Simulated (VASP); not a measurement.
# AcS: results and run times by method

The system is a crystal of composition AcS. A run at the HSE06 level (2 atoms, 6×6×6 k mesh) finished in 40 min in VASP, with 1 MPI rank on an AMD EPYC (Zen 5).

Cell: 2 atoms, space group Fm-3m, edges of 4.307 Å, angles of 60°, 28.24 Å³ per atom. Single points, run with VASP 6.6.1. Settings: no spin polarisation.

| Method | Basis | k mesh | Gap (eV) | Pressure (GPa) | Wall time | Hardware | Notes |
| --- | --- | --- | --- | --- | --- | --- | --- |
| PBE | PAW (Ac, S), 500 eV | 10×10×10 | none | −0.1 | 30 s | 1 MPI rank, AMD EPYC (Zen 5) | also fields on a grid |
| r²SCAN | PAW (Ac, S), 800 eV | 10×10×10 | none | 0.2 | 3.3 min | 1 MPI rank, Intel Xeon |  |
| HSE06 | PAW (Ac, S), 400 eV | 6×6×6 | none | −1.1 | 40 min | 1 MPI rank, AMD EPYC (Zen 5) |  |

No ratio to PBE is drawn for r²SCAN or HSE06, since the runs differ in hardware or settings. The times of r²SCAN and HSE06 include a first step with PBE, which took 41 s and 12 s.

Each step of the HSE06 run was launched with `mpirun -np 1 vasp_std > vasp.out`.

Each time is the wall time of a single run on a host shared with other jobs, which makes it rough. The results hold for the settings shown, and need not be converged.
